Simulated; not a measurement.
# B3NH7Cl: results and run times by method

B3NH7Cl (SMILES B[NH+](B)[BH2-]Cl) has 12 atoms, and is taken here as neutral and with spin multiplicity 1. A run at the r²SCAN-D4/def2-SVP level (109 basis functions) took 2.3 s, on 2 threads of an Arm Neoverse V1. Every run below took under ten seconds.

Neighbour distances: B–Cl 1.80 Å, B–N 1.45 to 1.73 Å, N–H 1.01 Å, B–H 1.17 to 1.19 Å. Single points, computed with an electronic-structure code. Each run used 2 threads of an Arm Neoverse V1.
- r²SCAN-D4 (def2-SVP, 109 functions; no search from other starts): 2.3 s; energy −593.41112 hartree
- HF (STO-3G, 36 functions): 0.18 s; energy −585.60798 hartree

No cost ratio is given, since the runs differ in settings.

The r²SCAN-D4/def2-SVP run was launched with `dft run input.yaml --threads 2 --pin off --max-ram 4350MiB --events-out events.jsonl --progress --plain --runs-dir runs`.

Each time is the wall time of a single run on a host shared with other jobs, which makes it rough. The program was a development build of December 2026, and later builds may differ in speed. Unless noted, its times include a search for a lower state from other starts. The results hold for the settings shown, and need not be converged.
